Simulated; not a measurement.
# What r²SCAN and CCSD(T) cost for C3H8FNSi2

C3H8FNSi2 (SMILES F[SiH2]C1=CCN[SiH2]1) has 15 atoms, and is taken here as neutral and with spin multiplicity 1. A run at the CCSD(T)/def2-SVP level (146 basis functions) finished in 24 s, on 4 threads of an Arm Neoverse V2. Every run below took under a minute.

Neighbour distances include: Si–F 1.64 Å, Si–N 1.74 Å, Si–C 1.85 to 1.88 Å, C–N 1.45 Å. Single points, computed with an electronic-structure code. Hardware for each run: 4 threads of an Arm Neoverse V2.
- MP2 (def2-TZVPP, 351 functions; 15 frozen orbitals): 8.7 s; energy −851.40616 hartree, correlation energy −1.17838 hartree
- CCSD(T) (def2-SVP, 146 functions; 15 frozen orbitals): 24 s; energy −850.72720 hartree, correlation energy −1.03231 hartree

No cost ratio is given, since the runs differ in settings.

Another geometry was used too. Neighbour distances include: Si–F 1.62 Å, Si–N 1.71 Å, Si–C 1.87 to 1.89 Å, C–N 1.44 Å. Single point, run with an electronic-structure code. Settings: def2-SVP (146 functions); no search from other starts. r²SCAN-D4 took 2.0 s on 4 threads of an Arm Neoverse V2. Result: energy −852.18353 hartree.

The CCSD(T)/def2-SVP run was launched with `dft run input.yaml --threads 4 --pin off --max-ram 7830MiB --events-out events.jsonl --progress --plain --runs-dir runs`.

Each time is the wall time of a single run on a host shared with other jobs, which makes it rough. The times of the program are those of a development build of December 2026. Unless noted, its times include a search for a lower state from other starts. Results belong to these settings; their convergence is not shown here.
